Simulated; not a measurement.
# What PBEsol and HSE06 cost for LiGa63O96

The system is a supercell of composition LiGa63O96 with a charge of −1 per cell. A run at the HSE06 level (160 atoms, 1×1×1 shifted k mesh) took 4.4 min, on one NVIDIA GB200 GPU and 8 threads of an Arm Neoverse V2. Every run below took under five minutes.

Cell: 160 atoms, edges of 12.277, 12.189 and 11.621 Å, angles of 90°, 103.7° and 90°, 10.56 Å³ per atom. Single point with forces, populations and analysis of states, computed with an electronic-structure code. Settings: plane waves to 420 eV with PAW; a 1×1×1 shifted k mesh; spin-polarised; symmetry off. HSE06 took 4.4 min on one NVIDIA GB200 GPU and 8 threads of an Arm Neoverse V2. Result: gap 0.52 eV, largest force 0.769 eV/Å, net moment 1.00 μB.

The forces show that the atoms are well away from equilibrium.

Starting cell: 160 atoms, edges of 12.277, 12.189 and 11.621 Å, angles of 90°, 103.7° and 90°, 10.56 Å³ per atom. Its atoms' positions may differ from those above. Relaxation of the atoms, computed with an electronic-structure code. Further output: populations. Settings: plane waves to 420 eV with PAW; a 1×1×1 shifted k mesh; spin-polarised; symmetry off. PBEsol took 21 s on one NVIDIA GB200 GPU and 8 threads of an Arm Neoverse V2. Result: gap 0.09 eV, net moment 1.00 μB.

The HSE06 run was launched with `dft run in.yaml --threads 8 --pin off --max-ram 118750MiB --runs-dir r --events-out ev --progress --plain --backend cuda --devices 0, --max-vram 170GiB`.

Each time is the wall time of a single run on a shared host, where other jobs can slow it. Other jobs may have used the GPU too. The times of the program are those of a development build of December 2026. With spin, its times can include a search for a lower state. Gaps lie between the cell's highest filled and lowest empty level on the k mesh. The results hold for the settings shown, and need not be converged.
